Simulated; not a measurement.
# What PBE and CCSD(T) cost for Si2H3S

Si2H3S has 6 atoms, and is taken here as neutral and with spin multiplicity 2. A run at the CCSD(T)/def2-TZVPP level (168 basis functions) finished in 60 s, on 2 threads of an Arm Neoverse V2. Every run below took under five minutes.

Neighbour distances: Si–S 2.24 to 2.41 Å, Si–Si 2.31 Å, S–H 1.35 Å, Si–H 1.49 Å. Single points, computed with an electronic-structure code. Settings: def2-TZVPP (168 functions); unrestricted. Hardware for each run: 2 threads of an Arm Neoverse V2.

| Method | Energy (hartree) | Correlation energy (hartree) | Wall time | Notes |
| --- | --- | --- | --- | --- |
| PBE-D4 | −978.50481 | – | 3.0 s |  |
| r²SCAN-D4 | −978.88624 | – | 8.0 s |  |
| B3LYP-D4 | −979.03151 | – | 4.6 s |  |
| PBE0-D4 | −978.58888 | – | 4.8 s |  |
| ωB97M-V | −978.89248 | – | 15 s |  |
| CCSD(T) | −977.58954 | −0.46199 | 60 s | 15 frozen orbitals |

No ratio to PBE-D4 is drawn for the higher levels, because of different settings or searches for a lower state.

The CCSD(T) run was launched with `dft run in.yaml --threads 2 --pin off --events-out ev --progress --plain --max-ram 4352MiB`.

Each time is the wall time of a single run on a shared host, where other jobs can slow it. The times of the program are those of a development build of December 2026. Unless noted, its times include a search for a lower state from other starts. The results hold for the settings shown, and need not be converged.
